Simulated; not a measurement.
# The cost of calculations on GaAlSnH2F2

GaAlSnH2F2 has 7 atoms, and is taken here as neutral and with spin multiplicity 1. A run at the r²SCAN-D4/def2-SVP level (114 basis functions) took 1.6 s, on 2 threads of an Intel Xeon 6975P-C (Granite Rapids). Every run below took under ten seconds.

Neighbour distances: Al–Sn 2.54 Å, Ga–F 1.82 Å, Al–F 1.66 Å, Sn–H 1.84 to 1.87 Å. No bond of normal length joins AlSnH2F and GaF, which come within 3.12 Å. Single points, computed with an electronic-structure code. Each run used 2 threads of an Intel Xeon 6975P-C (Granite Rapids).

| Method | Basis | Energy (hartree) | HOMO–LUMO gap (eV) | Wall time | Notes |
| --- | --- | --- | --- | --- | --- |
| r²SCAN-D4 | def2-SVP (114 functions) | −2582.03520 | 3.30 | 1.6 s | no search from other starts; core potential |
| HF | STO-3G (66 functions) | −8300.31826 | – | 3.3 s |  |

No ratio is drawn from the two times, since the runs differ in settings.

The r²SCAN-D4/def2-SVP run was launched with `dft run input.yaml --threads 2 --pin off --max-ram 4350MiB --events-out events.jsonl --progress --plain --runs-dir runs`.

Times are wall-clock times, each measured once on a host shared with other jobs, which makes it rough. The times of the program are those of a development build of December 2026. Unless noted, its times include a search for a lower state from other starts. The results hold for the settings shown, and need not be converged.
